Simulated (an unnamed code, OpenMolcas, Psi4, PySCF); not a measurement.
# The cost of calculations on GeH4S

GeH4S has 6 atoms, and is taken here as neutral and with spin multiplicity 1. A run at the CCSD(T)/def2-TZVPD level (136 basis functions) needed 6.0 s in the unnamed code, on 4 threads of an Intel Xeon Platinum 8259CL (Cascade Lake), building on an earlier run.

Neighbour distances: Ge–S 2.23 Å, Ge–H 1.53 Å, S–H 1.34 Å. Single points, computed with the unnamed code. Each one ran with 4 threads of an Intel Xeon Platinum 8259CL (Cascade Lake).

| Method | Basis | Energy (hartree) | Correlation energy (hartree) | HOMO–LUMO gap (eV) | Wall time | Notes |
| --- | --- | --- | --- | --- | --- | --- |
| PBE-D4 | def2-TZVP (109 functions) | −2477.13041 | – | 5.17 | 0.75 s | no search from other starts; started from an earlier run |
| revPBE-D4 | def2-TZVP (109 functions) | −2477.40068 | – | 5.22 | 0.65 s | no search from other starts; started from an earlier run |
| r²SCAN | aug-cc-pVDZ (99 functions) | −2477.54082 | – | – | 2.1 s |  |
| HF | def2-TZVP (109 functions) | −2475.25538 | – | 13.39 | 0.65 s | no search from other starts; started from an earlier run |
| BHLYP-D4 | def2-TZVP (109 functions) | −2477.60470 | – | 9.31 | 0.85 s | no search from other starts; started from an earlier run |
| r²SCAN0-D4 | def2-TZVP (109 functions) | −2477.56384 | – | 7.69 | 1.4 s | no search from other starts; started from an earlier run |
| ωB97M-V | def2-TZVP (109 functions) | −2477.47011 | – | 11.36 | 2.1 s | no search from other starts; started from an earlier run |
| B2PLYP | def2-TZVP (109 functions) | −2477.11790 | – | – | 1.6 s | 14 frozen orbitals; no search from other starts; started from an earlier run |
| MP2 | def2-TZVP (109 functions) | −2475.68505 | −0.42965 | – | 0.95 s | 14 frozen orbitals; no search from other starts; started from an earlier run |
| RPA@PBE | def2-TZVP (109 functions) | −2475.94070 | −0.72729 | – | 1.3 s | 14 frozen orbitals; no search from other starts; started from an earlier run |
| CCSD(T) | def2-TZVPD (136 functions) | −2475.74298 | −0.48605 | – | 6.0 s | 14 frozen orbitals; no search from other starts; started from an earlier run |

No ratio to PBE-D4/def2-TZVP is drawn for the higher levels, because of different settings or a start from an earlier run.

Another geometry was used too. Neighbour distances: Ge–S 2.22 Å, Ge–H 1.53 to 1.54 Å, S–H 1.34 Å. Single points, run with PySCF 2.14.0. Settings: def2-TZVPP (146 functions); density fitting. Each run used 1 thread of an Intel Xeon Platinum 8488C (Sapphire Rapids).

| Method | Energy (hartree) | HOMO–LUMO gap (eV) | Dipole (D) | Notes |
| --- | --- | --- | --- | --- |
| PBE-D4 | −2477.13204 | 5.18 | 1.20 |  |
| r²SCAN-D4 | −2477.58763 | 5.78 | 1.28 |  |
| B3LYP-D4 | −2477.70117 | 6.80 | 1.24 |  |
| PBE-QIDH | −2476.75701 | – | – | 19 frozen orbitals |

Neighbour distances: Ge–S 2.22 Å, Ge–H 1.53 to 1.54 Å, S–H 1.34 Å. Single points, run with OpenMolcas 26.06. Each one ran with 1 thread of an Arm Neoverse V1.

| Method | Basis | Energy (hartree) | Correlation energy (hartree) | HOMO–LUMO gap (eV) | Dipole (D) | Notes |
| --- | --- | --- | --- | --- | --- | --- |
| BP86 | cc-pVDZ (65 functions) | −2477.88674 | – | 5.24 | 1.31 | also forces |
| HF | def2-SVP (70 functions) | −2474.85146 | – | 13.73 | 1.53 | also forces |
| PBE0 | def2-SVP (70 functions) | −2476.81741 | – | 7.50 | 1.39 | also forces |
| MP2 | 3-21G (43 functions) | −2463.32516 | −0.11203 | – | – | 14 frozen orbitals |

Another geometry was used too. Neighbour distances: Ge–S 2.19 Å, Ge–H 1.49 to 1.50 Å, S–H 1.33 Å. Single points, computed with Psi4 1.11. Settings: def2-SVPD (97 functions). Hardware for each run: 1 thread of an Intel Xeon 6975P-C (Granite Rapids).

| Method | Energy (hartree) | Correlation energy (hartree) | HOMO–LUMO gap (eV) | Dipole (D) | Notes |
| --- | --- | --- | --- | --- | --- |
| PBE | −2476.72705 | – | 5.16 | 1.19 | also forces |
| r²SCAN | −2477.19379 | – | 5.86 | 1.26 |  |
| HF | −2474.85737 | – | 12.16 | 1.38 | also forces |
| MP2 | −2475.24530 | −0.38793 | – | – | 14 frozen orbitals |

No ratio to PBE is drawn for r²SCAN or MP2, since the runs differ in settings.

The CCSD(T)/def2-TZVPD run was launched with `dft run in.yaml --threads 4 --pin off --events-out ev --progress --plain --max-ram 3916MiB`.

Each time is the wall time of a single run on a shared host, where other jobs can slow it. The times of the unnamed code are those of a development build of December 2026. Unless noted, its times include a search for a lower state from other starts. The results hold for the settings shown, and need not be converged.
